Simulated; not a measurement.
# Timings for HfH3S3F: MP2 and CCSD(T)

HfH3S3F has 8 atoms, and is taken here as neutral and with spin multiplicity 1. A run at the CCSD(T)/def2-SVP level (115 basis functions) took 21 s, on 2 threads of an Arm Neoverse V2. Every run below took under a minute.

Neighbour distances include: Hf–S 2.43 to 2.76 Å, Hf–F 1.90 Å, S–S 2.10 Å, Hf–H 1.84 Å. Single points, computed with an electronic-structure code. Settings: core potential. Each one ran with 2 threads of an Arm Neoverse V2.

| Method | Basis | Energy (hartree) | Correlation energy (hartree) | Wall time | Notes |
| --- | --- | --- | --- | --- | --- |
| MP2 | def2-TZVPP (255 functions) | −1342.63864 | −1.10846 | 9.3 s | 16 frozen orbitals |
| CCSD(T) | def2-SVP (115 functions) | −1341.83851 | −0.87738 | 21 s | 16 frozen orbitals |

No cost ratio is given, since the runs differ in settings.

The CCSD(T)/def2-SVP run was launched with `dft run input.yaml --threads 2 --pin off --max-ram 5220MiB --events-out events.jsonl --progress --plain --runs-dir runs`.

Each time is the wall time of a single run on a host shared with other jobs, which makes it rough. The program was a development build of December 2026, and later builds may differ in speed. Unless noted, its times include a search for a lower state from other starts. Results belong to these settings; their convergence is not shown here.
